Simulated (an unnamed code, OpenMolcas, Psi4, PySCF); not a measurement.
# The cost of calculations on SiH2Br2

SiH2Br2 has 5 atoms, and is taken here with a charge of +1 and with spin multiplicity 2. A run at the CCSD(T)/def2-SVP level (92 basis functions) took 68 s in the unnamed code, on 1 thread of an Arm Neoverse V2.

Neighbour distances: Si–Br 2.21 Å, Si–H 1.48 Å. Single points, run with the unnamed code. Settings: def2-SVP (92 functions); unrestricted. Hardware for each run: 1 thread of an Arm Neoverse V2.

| Method | Energy (hartree) | Correlation energy (hartree) | Wall time | Notes |
| --- | --- | --- | --- | --- |
| BLYP | −5438.04312 | – | 39 s |  |
| PBE | −5437.07269 | – | 37 s |  |
| r²SCAN | −5437.94998 | – | 1.7 min |  |
| HF | −5433.91598 | – | 34 s |  |
| B3LYP | −5438.06101 | – | 66 s |  |
| HSE06 | −5437.26965 | – | 72 s |  |
| PBE0 | −5437.26601 | – | 45 s |  |
| B2PLYP | −5437.05153 | – | 57 s | 23 frozen orbitals |
| MP2 | −5434.44713 | −0.53116 | 38 s | 23 frozen orbitals |
| RPA@PBE | −5434.72946 | −0.87258 | 73 s | 23 frozen orbitals |
| CCSD(T) | −5434.48730 | −0.57132 | 68 s | 23 frozen orbitals |

No ratio to PBE is drawn for the higher levels, because of different settings or searches for a lower state. MP2 gives 93 % of the correlation energy of CCSD(T).

The geometry is the same as above. Single points, computed with Psi4 1.11. Settings: def2-SVP (92 functions); unrestricted.

| Method | Energy (hartree) | Correlation energy (hartree) | Notes |
| --- | --- | --- | --- |
| PBE | −5437.07269 | – |  |
| r²SCAN | −5437.94990 | – | also forces |
| ωB97M-V | −5437.66205 | – |  |
| DSD-PBEP86 | −5435.93829 | – | 23 frozen orbitals; density fitting for correlation |
| MP2 | −5434.45330 | −0.55988 | 23 frozen orbitals |
| MP3 | −5434.46526 | −0.57183 | 23 frozen orbitals |
| CCSD | −5434.47190 | −0.57848 | 23 frozen orbitals |

No ratio to PBE is drawn for the higher levels, since the runs differ in hardware or settings. MP2 gives 97 % of the correlation energy of CCSD. A busy host probably lengthened the run of MP2.

The geometry is the same as above. Single points, run with PySCF 2.14.0. Settings: def2-SVP (92 functions); unrestricted.

| Method | Energy (hartree) | Correlation energy (hartree) | Notes |
| --- | --- | --- | --- |
| PBE | −5437.07269 | – |  |
| r²SCAN | −5437.94998 | – |  |
| PBE0 | −5437.26601 | – |  |
| B2PLYP | −5437.05369 | – | 23 frozen orbitals |
| CCSD(T) | −5434.48921 | −0.59579 | 23 frozen orbitals |

The geometry is the same as above. Single points, computed with OpenMolcas 26.06. Settings: def2-SVP (92 functions). Each run used 1 thread of an Arm Neoverse V2.

| Method | Energy (hartree) | Notes |
| --- | --- | --- |
| PBE | −5437.07268 | unrestricted |
| r²SCAN | −5437.95005 | unrestricted |
| HF | −5433.89342 | unrestricted |
| PBE0 | −5437.26601 | unrestricted |
| CCSD(T) | −5434.48926 | 23 frozen orbitals; restricted open-shell |

The CCSD(T) (unnamed code) run was launched with `dft run in.yaml --threads 1 --pin off --max-ram 3480MiB --events-out events.jsonl --progress --plain --runs-dir runs`.

Times are wall-clock times, each measured once on a shared host, where other jobs can slow it. The times of the unnamed code are those of a development build of December 2026. Unless noted, its times include a search for a lower state from other starts. The results hold for the settings shown, and need not be converged.
